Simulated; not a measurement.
# What r²SCAN and CCSD(T) cost for C3H9BrGe

C3H9BrGe (SMILES [GeH3][CH2]CCBr) has 14 atoms, and is taken here as neutral and with spin multiplicity 1. A run at the CCSD(T)/def2-SVP level (151 basis functions) needed 2.3 min, on 2 threads of an Arm Neoverse N1.

Neighbour distances include: C–Br 1.97 Å, Ge–C 1.98 Å, C–C 1.52 to 1.53 Å, Ge–H 1.55 to 1.56 Å. Single points, computed with an electronic-structure code. Each one ran with 2 threads of an Arm Neoverse N1.

| Method | Basis | Energy (hartree) | Correlation energy (hartree) | Wall time | Notes |
| --- | --- | --- | --- | --- | --- |
| MP2 | def2-TZVPP (315 functions) | −4767.73411 | −1.07252 | 30 s | 21 frozen orbitals |
| CCSD(T) | def2-SVP (151 functions) | −4766.93361 | −0.98020 | 2.3 min | 21 frozen orbitals |

No ratio is drawn from the two times, since the runs differ in settings.

Another geometry was used too. Neighbour distances include: C–Br 1.95 Å, Ge–C 1.98 Å, C–C 1.51 to 1.52 Å, Ge–H 1.49 to 1.50 Å. Single point, computed with an electronic-structure code. Settings: def2-SVP (151 functions); no search from other starts. r²SCAN-D4 took 6.9 s on 2 threads of an Arm Neoverse N1. Result: energy −4770.13760 hartree, HOMO–LUMO gap 6.30 eV.

The CCSD(T)/def2-SVP run was launched with `dft run input.yaml --threads 2 --pin off --max-ram 5220MiB --events-out events.jsonl --progress --plain --runs-dir runs`.

Each time is the wall time of a single run on a shared host, where other jobs can slow it. The times of the program are those of a development build of December 2026. Unless noted, its times include a search for a lower state from other starts. The results hold for the settings shown, and need not be converged.
